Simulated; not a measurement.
Timings for C3H13BSi: PBE, CCSD(T) and more

C3H13BSi has 18 atoms, and is taken here as neutral and with spin multiplicity 1. A run at the CCSD(T)/def2-TZVPP level (348 basis functions) needed 11 s, on one NVIDIA H100 GPU and 4 threads of an AMD EPYC 7R13 (Zen 3). Every run below took under a minute.

Neighbour distances include: Si–C 2.11 Å, B–Si 2.22 Å, B–C 1.60 to 1.79 Å, Si–H 1.49 to 1.73 Å. The geometry comes from a search for a transition state. Single points, run with an electronic-structure code.

Method     Basis                       Energy (hartree)  Correlation energy (hartree)  HOMO–LUMO gap (eV)  Wall time  Hardware                                            Notes
LDA        def2-TZVPP (348 functions)  −433.85906        –                             –                   5.5 s      1 × NVIDIA H100 + 4 threads, AMD EPYC 7R13 (Zen 3)
PBE-D4     def2-TZVPP (348 functions)  −436.13275        –                             –                   4.7 s      1 × NVIDIA H100 + 4 threads, AMD EPYC 7R13 (Zen 3)
B97M-V     def2-TZVPP (348 functions)  −436.44560        –                             –                   12 s       1 × NVIDIA H100 + 4 threads, AMD EPYC 7R13 (Zen 3)
r²SCAN-D4  def2-TZVPP (348 functions)  −436.38171        –                             –                   7.0 s      1 × NVIDIA H100 + 4 threads, AMD EPYC 7R13 (Zen 3)
HF         STO-3G (42 functions)       −429.65300        –                             –                   0.26 s     4 threads, AMD EPYC 7R13 (Zen 3)
B3LYP-D4   def2-TZVPP (348 functions)  −436.56104        –                             –                   8.5 s      1 × NVIDIA H100 + 4 threads, AMD EPYC 7R13 (Zen 3)
PBE0-D4    def2-TZVPP (348 functions)  −436.19911        –                             7.58                7.0 s      1 × NVIDIA H100 + 4 threads, AMD EPYC 7R13 (Zen 3)
ωB97M-V    def2-TZVPP (348 functions)  −436.36871        –                             –                   10 s       1 × NVIDIA H100 + 4 threads, AMD EPYC 7R13 (Zen 3)
B2PLYP     def2-TZVPP (348 functions)  −436.22030        –                             –                   8.5 s      1 × NVIDIA H100 + 4 threads, AMD EPYC 7R13 (Zen 3)  9 frozen orbitals
MP2        def2-QZVPP (688 functions)  −435.67348        −0.87618                      –                   9.5 s      1 × NVIDIA H100 + 4 threads, AMD EPYC 7R13 (Zen 3)  9 frozen orbitals
RPA@PBE    def2-TZVPP (348 functions)  −436.19222        −1.46858                      –                   9.5 s      1 × NVIDIA H100 + 4 threads, AMD EPYC 7R13 (Zen 3)  9 frozen orbitals
CCSD(T)    def2-TZVPP (348 functions)  −435.71255        −0.93182                      –                   11 s       1 × NVIDIA H100 + 4 threads, AMD EPYC 7R13 (Zen 3)  9 frozen orbitals

No ratio to PBE-D4/def2-TZVPP is drawn for the higher levels, because of different settings or a GPU on a shared host.

The CCSD(T)/def2-TZVPP run was launched with:
    dft run in.yaml --threads 4 --pin off --events-out ev --progress --plain --max-ram 66560MiB --backend cuda --devices 0, --max-vram 37GiB

Each time is the wall time of a single run on a shared host, where other jobs can slow it. Other jobs may have used the GPU too. The times of the program are those of a development build of December 2026. Unless noted, its times include a search for a lower state from other starts. Results belong to these settings; their convergence is not shown here.
